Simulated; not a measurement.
# What LDA and MP2 cost for Na3Cl3

Na3Cl3 has 6 atoms, and is taken here with a charge of +1 and with spin multiplicity 2. A run at the MP2/def2-TZVP level (207 basis functions) needed 23 s, on 4 threads of an Intel Xeon at 2.5 GHz, building on an earlier run. Every run below took under a minute.

Neighbour distances: Na–Cl 2.46 to 2.70 Å, Na–Na 4.04 Å. Single points, computed with an electronic-structure code. Settings: def2-TZVP (207 functions); unrestricted; no search from other starts; started from an earlier run. Hardware for each run: 4 threads of an Intel Xeon at 2.5 GHz.
- LDA: 13 s; energy −1860.54322 hartree
- revPBE-D4: 16 s; energy −1867.18267 hartree
- r²SCAN-D4: 47 s; energy −1867.37952 hartree
- PBE0-D4: 21 s; energy −1866.79428 hartree
- MP2 (18 frozen orbitals): 23 s; energy −1865.21983 hartree, correlation energy −1.06520 hartree

No ratio to LDA is drawn for r²SCAN-D4, PBE0-D4 or MP2, because of a start from an earlier run.

The MP2 run was launched with `dft run in.yaml --threads 4 --pin off --events-out ev --progress --plain --max-ram 4787MiB`.

Times are wall-clock times, each measured once on a host shared with other jobs, which makes it rough. The program was a development build of December 2026, and later builds may differ in speed. Results belong to these settings; their convergence is not shown here.
